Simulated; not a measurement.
# BGeN at 12 levels of theory: results, times and hardware

BGeN has 3 atoms, and is taken here with a charge of +1 and with spin multiplicity 2. A run at the CCSDT(Q)/cc-pVTZ level (103 basis functions) finished in 20 s, on one NVIDIA H100 GPU and 2 threads of an AMD EPYC 7R13 (Zen 3).

Neighbour distances: Ge–N 1.80 Å, B–N 1.27 Å. Single points, run with an electronic-structure code. Settings: unrestricted.

| Method | Basis | Energy (hartree) | Correlation energy (hartree) | Wall time | Hardware | Notes |
| --- | --- | --- | --- | --- | --- | --- |
| PBE | cc-pVTZ (103 functions) | −2155.90455 | – | 2.9 s | 1 × NVIDIA H100 + 2 threads, AMD EPYC 7R13 (Zen 3) |  |
| r²SCAN | cc-pVTZ (103 functions) | −2156.26099 | – | 3.0 s | 1 × NVIDIA H100 + 2 threads, AMD EPYC 7R13 (Zen 3) |  |
| HF | cc-pVTZ (103 functions) | −2154.27289 | – | 3.6 s | 1 thread, AMD EPYC 7R13 (Zen 3) |  |
| B3LYP | cc-pVTZ (103 functions) | −2156.37025 | – | 2.7 s | 1 × NVIDIA H100 + 2 threads, AMD EPYC 7R13 (Zen 3) |  |
| PBE0 | cc-pVTZ (103 functions) | −2155.95474 | – | 3.5 s | 1 × NVIDIA H100 + 2 threads, AMD EPYC 7R13 (Zen 3) |  |
| ωB97M-V | cc-pVTZ (103 functions) | −2156.18513 | – | 4.5 s | 1 × NVIDIA H100 + 2 threads, AMD EPYC 7R13 (Zen 3) |  |
| PBE-QIDH | cc-pVTZ (103 functions) | −2155.55602 | – | 4.7 s | 1 × NVIDIA H100 + 2 threads, AMD EPYC 7R13 (Zen 3) | 16 frozen orbitals |
| MP2 | cc-pVDZ (55 functions) | −2154.45176 | −0.27294 | 6.0 s | 1 thread, Arm Neoverse N1 | 11 frozen orbitals; also forces |
| RPA@PBE | cc-pVTZ (103 functions) | −2154.76200 | −0.53083 | 2.4 s | 1 × NVIDIA H100 + 2 threads, AMD EPYC 7R13 (Zen 3) | 16 frozen orbitals |
| CCSD(T) | cc-pVTZ (103 functions) | −2154.61469 | −0.34177 | 5.5 s | 1 × NVIDIA H100 + 2 threads, AMD EPYC 7R13 (Zen 3) | 16 frozen orbitals |
| CCSDT | 6-31G (47 functions) | −2154.05244 | −0.19942 | 1.8 min | 1 thread, Arm Neoverse N1 | 16 frozen orbitals; also forces |
| CCSDT(Q) | cc-pVTZ (103 functions) | −2154.61668 | −0.34376 | 20 s | 1 × NVIDIA H100 + 2 threads, AMD EPYC 7R13 (Zen 3) | 16 frozen orbitals |

No ratio to PBE/cc-pVTZ is drawn for the higher levels, because of different hardware or settings or searches for a lower state. CCSDT(Q)/cc-pVTZ lies 1.99 millihartree below CCSD(T)/cc-pVTZ.

The CCSDT(Q)/cc-pVTZ run was launched with `dft run in.yaml --threads 2 --pin off --events-out ev --progress --plain --max-ram 15360MiB --backend cuda --devices 0, --max-vram 18GiB`.

Times are wall-clock times, each measured once on a shared host, where other jobs can slow it. Other jobs may have used the GPU too. The program was a development build of December 2026, and later builds may differ in speed. Unless noted, its times include a search for a lower state from other starts. The results hold for the settings shown, and need not be converged.
